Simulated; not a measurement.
# The cost of calculations on BeInNS

BeInNS has 4 atoms, and is taken here as neutral and with spin multiplicity 3, which need not be its ground state. A run at the CCSD(T)/def2-TZVPP level (142 basis functions) finished in 7.5 min, on 1 thread of an AMD EPYC (Zen 3). Every run below took under ten minutes.

Neighbour distances include: In–S 2.94 Å, In–N 2.24 Å, N–S 1.74 Å, Be–S 2.25 Å. Single points, computed with an electronic-structure code. Settings: unrestricted; core potential. Each one ran with 1 thread of an AMD EPYC (Zen 3).
- PBE0 (def2-TZVPD, 161 functions; also forces): 35 s; energy −657.61888 hartree, dipole 3.43 D
- CCSD(T) (def2-TZVPP, 142 functions; 10 frozen orbitals): 7.5 min; energy −656.58553 hartree, correlation energy −0.72299 hartree

No cost ratio is given, since the runs differ in settings.

Another geometry was used too. Neighbour distances include: In–S 2.65 Å, In–N 2.19 Å, N–S 1.68 Å, Be–S 2.01 Å. Single point, run with an electronic-structure code. Settings: def2-SVP (67 functions); unrestricted; no search from other starts; core potential. r²SCAN-D4 took 7.8 s on 1 thread of an AMD EPYC (Zen 3). Result: energy −657.61732 hartree.

The CCSD(T)/def2-TZVPP run was launched with `dft run input.yaml --threads 1 --pin off --max-ram 2610MiB --events-out events.jsonl --progress --plain --runs-dir runs`.

Times are wall-clock times, each measured once on a host shared with other jobs, which makes it rough. The times of the program are those of a development build of December 2026. Unless noted, its times include a search for a lower state from other starts. Results belong to these settings; their convergence is not shown here.
